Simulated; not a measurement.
# The cost of calculations on C6H18NS3SiTa

C6H18NS3SiTa has 30 atoms, and is taken here as neutral and with spin multiplicity 3, which need not be its ground state. A run at the MP2/def2-SVP level (292 basis functions) took 29 s, on 4 threads of an Intel Xeon 6975P-C (Granite Rapids), building on an earlier run. Every run below took under a minute.

Neighbour distances include: Ta–S 2.40 to 2.51 Å, Ta–N 1.79 Å, C–S 1.82 to 1.84 Å, Si–N 1.75 Å. Single points, run with an electronic-structure code. Settings: def2-SVP (292 functions); unrestricted; no search from other starts; core potential; started from an earlier run. Each run used 4 threads of an Intel Xeon 6975P-C (Granite Rapids).

| Method | Energy (hartree) | Correlation energy (hartree) | Wall time | Notes |
| --- | --- | --- | --- | --- |
| PBE-D4 | −1833.76488 | – | 8.5 s |  |
| r²SCAN-D4 | −1834.52979 | – | 18 s |  |
| PBE0-D4 | −1833.88865 | – | 14 s |  |
| MP2 | −1831.29338 | −1.81493 | 29 s | 27 frozen orbitals |

No ratio to PBE-D4 is drawn for r²SCAN-D4, PBE0-D4 or MP2, because of a start from an earlier run.

The MP2 run was launched with `dft run in.yaml --threads 4 --pin off --events-out ev --progress --plain --max-ram 6963MiB`.

Times are wall-clock times, each measured once on a shared host, where other jobs can slow it. The program was a development build of December 2026, and later builds may differ in speed. The results hold for the settings shown, and need not be converged.
